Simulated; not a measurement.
TiZn2 at 2 levels of theory: results, times and hardware

The system is a crystal of composition TiZn2. A run at the r²SCAN level (3 atoms, 12×12×12 k mesh) finished in 80 s, on 1 thread of an Arm Neoverse V2. Every run below took under five minutes.

Cell: 3 atoms, space group P6/mmm, edges of 4.276, 4.276 and 2.900 Å, angles of 90°, 90° and 120°, 15.30 Å³ per atom. Single points with forces, stress and populations, run with an electronic-structure code. Settings: a 12×12×12 k mesh; spin-polarised. Each run used 1 thread of an Arm Neoverse V2.

Method  Basis        Gap (eV)  Pressure (GPa)  Net moment (μB)  Wall time  Notes
PBE     PAW, 420 eV  none      0.0             0.35             80 s       also bands on a path, DOS, Bader charges and fields on a grid
r²SCAN  PAW, 500 eV  none      −3.0            0.65             80 s

No cost ratio is given, since the runs differ in settings.

The r²SCAN run was launched with:
    dft run input.yaml --threads 1 --pin off --max-ram 2560MiB --backend cpu --events-out ev --progress --plain --runs-dir out

Times are wall-clock times, each measured once on a host shared with other jobs, which makes it rough. The times of the program are those of a development build of December 2026. With spin, its times can include a search for a lower state. Some runs may not have reached the lowest state. Results belong to these settings; their convergence is not shown here.
